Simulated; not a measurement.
How long does RPA@PBE take for Al3N3H6F6?

Al3N3H6F6 has 18 atoms, and is taken here as neutral and with spin multiplicity 1. A run at the RPA@PBE/def2-SVP level (210 basis functions) finished in 9.5 s, on 4 threads of an Arm Neoverse V1, building on an earlier run. Every run below took under a minute.

Neighbour distances: Al–F 1.67 to 1.68 Å, Al–N 1.92 to 1.93 Å, N–H 1.03 Å. Single points, run with an electronic-structure code. Settings: no search from other starts; started from an earlier run. Each one ran with 4 threads of an Arm Neoverse V1.

Method     Basis                      Energy (hartree)  Correlation energy (hartree)  HOMO–LUMO gap (eV)  Dipole (D)  Wall time  Notes
PBE-D4     def2-SVP (210 functions)   −1492.98286       –                             6.92                –           3.8 s
r²SCAN-D4  def2-TZVP (426 functions)  −1494.97406       –                             7.86                3.16        22 s       also forces
PBE0-D4    def2-SVP (210 functions)   −1493.07325       –                             9.69                –           6.0 s
MP2        def2-SVP (210 functions)   −1491.00505       −1.83079                      –                   –           5.5 s      24 frozen orbitals
RPA@PBE    def2-SVP (210 functions)   −1491.77160       −2.70785                      –                   –           9.5 s      24 frozen orbitals

No ratio to PBE-D4/def2-SVP is drawn for the higher levels, because of different settings or a start from an earlier run.

The RPA@PBE/def2-SVP run was launched with:
    dft run in.yaml --threads 4 --pin off --events-out ev --progress --plain --max-ram 6963MiB

Times are wall-clock times, each measured once on a host shared with other jobs, which makes it rough. The times of the program are those of a development build of December 2026. Results belong to these settings; their convergence is not shown here.
